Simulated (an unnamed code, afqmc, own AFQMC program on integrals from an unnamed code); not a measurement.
Si2H3: results and run times by method

Si2H3 has 5 atoms, and is taken here as neutral and with spin multiplicity 4, which need not be its ground state. A run at the CCSD(T)/def2-QZVPP level (230 basis functions) finished in 4.9 s in the unnamed code, on one NVIDIA H100 GPU and 1 thread of an AMD EPYC 7R13 (Zen 3).

Neighbour distances: Si–Si 2.28 Å, Si–H 1.49 to 1.53 Å. Single points, computed with the unnamed code. Settings: unrestricted.

Method    Basis                       Energy (hartree)  Correlation energy (hartree)  Wall time  Hardware                                           Notes
BLYP      cc-pVDZ (51 functions)      −580.58139        –                             2.4 s      1 thread, Arm Neoverse V1
PBE       cc-pVDZ (51 functions)      −580.29620        –                             2.3 s      1 thread, Arm Neoverse V1
r²SCAN    cc-pVDZ (51 functions)      −580.55006        –                             4.6 s      1 thread, Arm Neoverse V1
HF        cc-pVDZ (51 functions)      −579.46000        –                             0.59 s     1 thread, Arm Neoverse V1
B3LYP     cc-pVDZ (51 functions)      −580.63550        –                             1.9 s      1 thread, Arm Neoverse V1
PBE0      cc-pVDZ (51 functions)      −580.35663        –                             2.2 s      1 thread, Arm Neoverse V1
ωB97M-V   cc-pVDZ (51 functions)      −580.53446        –                             11 s       1 thread, Arm Neoverse V1
B2PLYP    cc-pVDZ (51 functions)      −580.33444        –                             2.1 s      1 thread, Arm Neoverse V1                          10 frozen orbitals
RPA@PBE   cc-pVDZ (51 functions)      −579.77138        −0.33290                      2.6 s      1 thread, Arm Neoverse V1                          10 frozen orbitals
CCSD(T)   cc-pVDZ (51 functions)      −579.65570        −0.19569                      2.9 s      1 thread, Arm Neoverse V1                          10 frozen orbitals
CCSD(T)   def2-QZVPP (230 functions)  −579.74359        −0.24937                      4.9 s      1 × NVIDIA H100 + 1 thread, AMD EPYC 7R13 (Zen 3)  10 frozen orbitals
CCSDT(Q)  cc-pVDZ (51 functions)      −579.65730        −0.19729                      35 s       1 thread, Arm Neoverse V1                          10 frozen orbitals

No ratio to PBE/cc-pVDZ is drawn for the higher levels, because of different hardware or settings or searches for a lower state. CCSDT(Q)/cc-pVDZ lies 1.60 millihartree below CCSD(T)/cc-pVDZ.

The geometry is the same as above. Single point, computed with afqmc (an in-house AFQMC program). Settings: cc-pVDZ (51 functions); unrestricted; 11 correlated electrons; integrals made beforehand. AFQMC/CISD (phaseless, with the CISD trial state; statistical error 0.08 millihartree) result: energy −579.65696 hartree.

The CCSD(T)/def2-QZVPP run was launched with:
    dft run in.yaml --threads 1 --pin off --events-out ev --progress --plain --max-ram 16896MiB --backend cuda --devices 0, --max-vram 18GiB

Times are wall-clock times, each measured once on a host shared with other jobs, which makes it rough. Other jobs may have used the GPU too. The unnamed code was a development build of December 2026, and later builds may differ in speed. Unless noted, its times include a search for a lower state from other starts. The results hold for the settings shown, and need not be converged.
